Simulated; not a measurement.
# The cost of calculations on C5H13N2

C5H13N2 (SMILES CC=[N+](C)CCN) has 20 atoms, and is taken here with a charge of +1 and with spin multiplicity 1. A run at the r²SCAN-D4/def2-SVP level (163 basis functions) needed 3.6 s, on 2 threads of an Intel Xeon at 2.7 GHz. Every run below took under ten seconds.

Neighbour distances: C–N 1.28 to 1.45 Å, C–C 1.47 to 1.55 Å, N–H 1.01 Å, C–H 1.08 to 1.10 Å. Single points, computed with an electronic-structure code. Each one ran with 2 threads of an Intel Xeon at 2.7 GHz.

| Method | Basis | Energy (hartree) | HOMO–LUMO gap (eV) | Wall time | Notes |
| --- | --- | --- | --- | --- | --- |
| r²SCAN-D4 | def2-SVP (163 functions) | −307.20098 | 2.92 | 3.6 s | no search from other starts |
| HF | STO-3G (48 functions) | −301.91015 | – | 0.55 s |  |

No cost ratio is given, since the runs differ in settings.

The r²SCAN-D4/def2-SVP run was launched with `dft run input.yaml --threads 2 --pin off --max-ram 5220MiB --events-out events.jsonl --progress --plain --runs-dir runs`.

Each time is the wall time of a single run on a shared host, where other jobs can slow it. The program was a development build of December 2026, and later builds may differ in speed. Unless noted, its times include a search for a lower state from other starts. Results belong to these settings; their convergence is not shown here.
